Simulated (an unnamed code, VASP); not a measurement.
# Timings for Cd2SnSe3: r²SCAN

The system is a crystal of composition Cd2SnSe3. A relaxation of cell and atoms at the r²SCAN+rVV10 level (6 atoms, 8×8×8 k mesh) needed 6.1 min in the unnamed code, on 2 threads of an Arm Neoverse V2.

Starting cell: 6 atoms, space group Immm, edges of 8.452 Å, angles of 157.5°, 142.8° and 44°, 23.30 Å³ per atom. Relaxation of cell and atoms, computed with the unnamed code. Settings: plane waves to 500 eV with PAW; an 8×8×8 k mesh; no spin polarisation. r²SCAN+rVV10 took 6.1 min on 2 threads of an Arm Neoverse V2. Result: relaxed volume 23.97 Å³/atom, no gap.

The cell is the same as at the start above. Single point with forces, stress and fields on a grid, run with VASP 6.6.1. Settings: plane waves to 500 eV with PAW (Cd, Se, Sn_d); a 6×6×6 k mesh; no spin polarisation; PBEsol. Result: no gap, pressure 0.2 GPa, largest force 0.024 eV/Å.

The r²SCAN+rVV10 run was launched with `dft run input.yaml --threads 2 --pin off --max-ram 2211MiB --backend cpu --events-out ev --progress --plain --runs-dir out`.

Each time is the wall time of a single run on a shared host, where other jobs can slow it. The times of the unnamed code are those of a development build of December 2026. The results hold for the settings shown, and need not be converged.
